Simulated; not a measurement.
# How long does r²SCAN take for MoAlAs3?

The system is a crystal of composition MoAlAs3. A relaxation of cell and atoms at the r²SCAN+rVV10 level (10 atoms, 4×4×4 k mesh) took 83 s, on 4 threads of an Arm Neoverse V1. Every run below took under five minutes.

Starting cell: 10 atoms, space group R-3, edges of 6.677 Å, angles of 56°, 19.11 Å³ per atom. Relaxation of cell and atoms, run with an electronic-structure code. Settings: plane waves to 500 eV with PAW; a 4×4×4 k mesh; no spin polarisation. r²SCAN+rVV10 took 83 s on 4 threads of an Arm Neoverse V1. Result: relaxed volume 19.36 Å³/atom, no gap.

Starting cell: 10 atoms, space group R-3, edges of 7.314 Å, angles of 53°, 23.15 Å³ per atom. Relaxation of cell and atoms, run with an electronic-structure code. Settings: plane waves to 420 eV with PAW; a 4×4×4 k mesh; no spin polarisation. PBEsol took 59 s on 4 threads of an Arm Neoverse V1. Result: relaxed volume 19.11 Å³/atom, no gap.

The r²SCAN+rVV10 run was launched with `dft run input.yaml --threads 4 --pin off --max-ram 4608MiB --backend cpu --events-out ev --progress --plain --runs-dir out`.

Each time is the wall time of a single run on a shared host, where other jobs can slow it. The program was a development build of December 2026, and later builds may differ in speed. Results belong to these settings; their convergence is not shown here.
